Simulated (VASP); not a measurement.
# Rb2Au2Te: results and run times by method

The system is a supercell of composition Rb2Au2Te. A run at the r²SCAN level (5 atoms, 5×5×2 shifted k mesh) finished in 6.5 min in VASP, with 1 MPI rank on an AMD EPYC 7R13 (Zen 3).

Cell: 5 atoms, edges of 5.843, 4.823 and 7.287 Å, angles of 90.7°, 90.8° and 91.9°, 41.03 Å³ per atom. Single point with forces and stress, computed with VASP 6.6.1. Settings: plane waves to 400 eV with PAW (Au, Rb_sv, Te); a 3×3×2 k mesh; no spin polarisation. PBE took 21 s with 1 MPI rank on an AMD EPYC (Zen 5). Result: gap 0.18 eV, pressure 0.2 GPa, largest force 1.601 eV/Å.

The forces show that the atoms are well away from equilibrium.

Another structure of this composition: 5 atoms, edges of 4.600, 4.502 and 10.069 Å, angles of 91.1°, 90.6° and 120°, 36.11 Å³ per atom. Single point with forces and stress, run with VASP 6.6.1. Settings: plane waves to 440 eV with PAW (Au, Rb_sv, Te); a 5×5×2 shifted k mesh; no spin polarisation. r²SCAN took 6.5 min with 1 MPI rank on an AMD EPYC 7R13 (Zen 3). Result: gap 0.35 eV, pressure 2.9 GPa, largest force 1.309 eV/Å.

The forces show that the atoms are well away from equilibrium. The time of r²SCAN includes a first step with PBE, which took 1.8 min.

Each step of the r²SCAN run was launched with `mpirun -np 1 vasp_std > vasp.out`.

Each time is the wall time of a single run on a host shared with other jobs, which makes it rough. Gaps lie between the cell's highest filled and lowest empty level on the k mesh. Results belong to these settings; their convergence is not shown here.
